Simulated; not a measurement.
# LiSi2 at 10 levels of theory: results, times and hardware

LiSi2 has 3 atoms, and is taken here as neutral and with spin multiplicity 2. A run at the CCSD(T)/def2-TZVPP level (103 basis functions) needed 1.9 s, on 4 threads of an Arm Neoverse V2, building on an earlier run. Every run below took under a minute.

Neighbour distances: Si–Si 2.12 Å, Li–Si 2.55 Å. Single points, computed with an electronic-structure code. Settings: unrestricted. Each run used 4 threads of an Arm Neoverse V2.

| Method | Basis | Energy (hartree) | Correlation energy (hartree) | Wall time | Notes |
| --- | --- | --- | --- | --- | --- |
| LDA | def2-TZVP (88 functions) | −584.00548 | – | 0.35 s | no search from other starts; started from an earlier run |
| PBE-D4 | def2-TZVP (88 functions) | −586.13413 | – | 0.70 s | no search from other starts; started from an earlier run |
| r²SCAN-D4 | def2-TZVP (88 functions) | −586.38348 | – | 1.8 s | no search from other starts; started from an earlier run |
| HF | 6-31G (35 functions) | −585.16672 | – | 0.15 s | no search from other starts |
| CAM-B3LYP-D4 | def2-TZVP (88 functions) | −586.42547 | – | 3.1 s | no search from other starts; started from an earlier run |
| PBE0-D4 | def2-TZVP (88 functions) | −586.18080 | – | 2.3 s | started from an earlier run |
| ωB97M-V | def2-TZVP (88 functions) | −586.38936 | – | 11 s | no search from other starts; started from an earlier run |
| MP2 | def2-TZVP (88 functions) | −585.46130 | −0.21654 | 0.45 s | 10 frozen orbitals; no search from other starts; started from an earlier run |
| RPA@PBE | def2-TZVP (88 functions) | −585.66579 | −0.45253 | 0.90 s | 10 frozen orbitals; no search from other starts; started from an earlier run |
| CCSD(T) | def2-TZVPP (103 functions) | −585.52965 | −0.28421 | 1.9 s | 10 frozen orbitals; no search from other starts; started from an earlier run |

No ratio to PBE-D4/def2-TZVP is drawn for the higher levels, because of different settings or a start from an earlier run. ⟨S²⟩ of the unrestricted determinant reaches 1.59, against 0.75 for a pure spin state. The T1 diagnostic reaches 0.095, so coupled cluster is less dependable here than usual.

The CCSD(T)/def2-TZVPP run was launched with `dft run in.yaml --threads 4 --pin off --events-out ev --progress --plain --max-ram 3916MiB`.

Each time is the wall time of a single run on a host shared with other jobs, which makes it rough. The times of the program are those of a development build of December 2026. Unless noted, its times include a search for a lower state from other starts. The results hold for the settings shown, and need not be converged.
